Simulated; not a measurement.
# How long does CCSD(T) take for CH6BFSi2?

CH6BFSi2 has 11 atoms, and is taken here with a charge of +1 and with spin multiplicity 2. A run at the CCSD(T)/def2-mTZVP level (119 basis functions) took 29 s, on 4 threads of an Arm Neoverse V2. Every run below took under a minute.

Neighbour distances include: Si–Si 2.27 Å, Si–C 1.88 to 1.91 Å, B–Si 1.99 Å, B–F 1.33 Å. Single point, computed with an electronic-structure code. Settings: def2-mTZVP (119 functions); restricted open-shell. CCSD(T) (13 frozen orbitals) took 29 s on 4 threads of an Arm Neoverse V2. Result: energy −743.73302 hartree, correlation energy −0.61764 hartree.

Another geometry was used too. Neighbour distances include: Si–Si 2.28 Å, Si–C 1.88 to 1.92 Å, B–Si 2.10 Å, B–F 1.14 Å. The geometry need not be a minimum. Single point, computed with an electronic-structure code. Settings: cc-pVDZ (108 functions); unrestricted. LC-ωPBE took 8.0 s on 4 threads of an Arm Neoverse V2. Result: energy −744.64885 hartree.

The CCSD(T)/def2-mTZVP run was launched with `dft run in.yaml --threads 4 --pin off --events-out ev --progress --plain --max-ram 10444MiB`.

Times are wall-clock times, each measured once on a shared host, where other jobs can slow it. The times of the program are those of a development build of December 2026. Unless noted, its times include a search for a lower state from other starts. Results belong to these settings; their convergence is not shown here.
